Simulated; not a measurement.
How long does r²SCAN take for CH3FS2?

CH3FS2 (SMILES CS(F)=S) has 7 atoms, and is taken here as neutral and with spin multiplicity 1. A run at the r²SCAN-D4/def2-SVP level (79 basis functions) finished in 2.2 s, on 1 thread of an Arm Neoverse V1. Every run below took under ten seconds.

Neighbour distances: S–S 1.90 Å, S–F 1.74 Å, C–S 1.83 Å, C–H 1.08 to 1.09 Å. Single points, computed with an electronic-structure code. Hardware for each run: 1 thread of an Arm Neoverse V1.

Method     Basis                    Energy (hartree)  Wall time  Notes
r²SCAN-D4  def2-SVP (79 functions)  −935.61861        2.2 s      no search from other starts
HF         STO-3G (31 functions)    −923.39396        0.18 s

No ratio is drawn from the two times, since the runs differ in settings.

The r²SCAN-D4/def2-SVP run was launched with:
    dft run input.yaml --threads 1 --pin off --max-ram 2610MiB --events-out events.jsonl --progress --plain --runs-dir runs

Times are wall-clock times, each measured once on a host shared with other jobs, which makes it rough. The program was a development build of December 2026, and later builds may differ in speed. Unless noted, its times include a search for a lower state from other starts. Results belong to these settings; their convergence is not shown here.
